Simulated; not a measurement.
# How long does CCSD(T) take for AlBH2ClF?

AlBH2ClF has 6 atoms, and is taken here as neutral and with spin multiplicity 1. A run at the CCSD(T)/def2-TZVPP level (174 basis functions) finished in 12 s, on 2 threads of an AMD EPYC 9R45 (Zen 5). Every run below took under a minute.

Neighbour distances include: Al–Cl 2.76 Å, Al–F 1.67 Å, Al–B 2.10 Å, Cl–H 1.29 Å. Single points, computed with an electronic-structure code. Settings: def2-TZVPP (174 functions). Each run used 2 threads of an AMD EPYC 9R45 (Zen 5).

| Method | Energy (hartree) | Correlation energy (hartree) | HOMO–LUMO gap (eV) | Wall time | Notes |
| --- | --- | --- | --- | --- | --- |
| PBE-D4 | −828.08593 | – | – | 0.80 s |  |
| r²SCAN-D4 | −828.42430 | – | – | 1.3 s |  |
| B3LYP-D4 | −828.59679 | – | – | 0.85 s |  |
| PBE0-D4 | −828.14414 | – | 2.56 | 0.95 s |  |
| ωB97M-V | −828.46226 | – | – | 2.6 s |  |
| CCSD(T) | −827.40709 | −0.69017 | – | 12 s | 12 frozen orbitals |

On like hardware and at like settings, ωB97M-V took about 2.0 times as long as r²SCAN-D4, and CCSD(T) about 8.9 times. No ratio to r²SCAN-D4 is drawn for B3LYP-D4 or PBE0-D4, because of a very short run.

The CCSD(T) run was launched with `dft run in.yaml --threads 2 --pin off --events-out ev --progress --plain --max-ram 4352MiB`.

Times are wall-clock times, each measured once on a shared host, where other jobs can slow it. The times of the program are those of a development build of December 2026. Unless noted, its times include a search for a lower state from other starts. Results belong to these settings; their convergence is not shown here.
